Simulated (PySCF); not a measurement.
# The cost of calculations on C7H11F

C7H11F (SMILES C=C(F)C1CCCC1) has 19 atoms, and is taken here as neutral and with spin multiplicity 1. An NMR calculation at the PBE0/pcSseg-1 level (191 basis functions) took 39 s in PySCF, on 1 thread of an Intel Xeon Platinum 8375C (Ice Lake).

Neighbour distances: C–F 1.36 Å, C–C 1.32 to 1.55 Å, C–H 1.07 to 1.09 Å. NMR calculations with field gradients, computed with PySCF 2.14.0 (with in-house routines). Settings: density fitting. Each run used 1 thread of an Intel Xeon Platinum 8375C (Ice Lake).
- PBE0 (pcSseg-1, 191 functions; also fields on a grid): 39 s; mean C shielding 122.8 ppm, mean H shielding 29.37 ppm, HOMO–LUMO gap 7.87 eV
- ωB97X (IGLO-II, 242 functions): 65 s; mean C shielding 128.2 ppm, mean H shielding 29.89 ppm, HOMO–LUMO gap 12.42 eV

No ratio is drawn from the two times, since the runs differ in settings.

Each time is the wall time of a single run on a host shared with other jobs, which makes it rough. The results hold for the settings shown, and need not be converged.
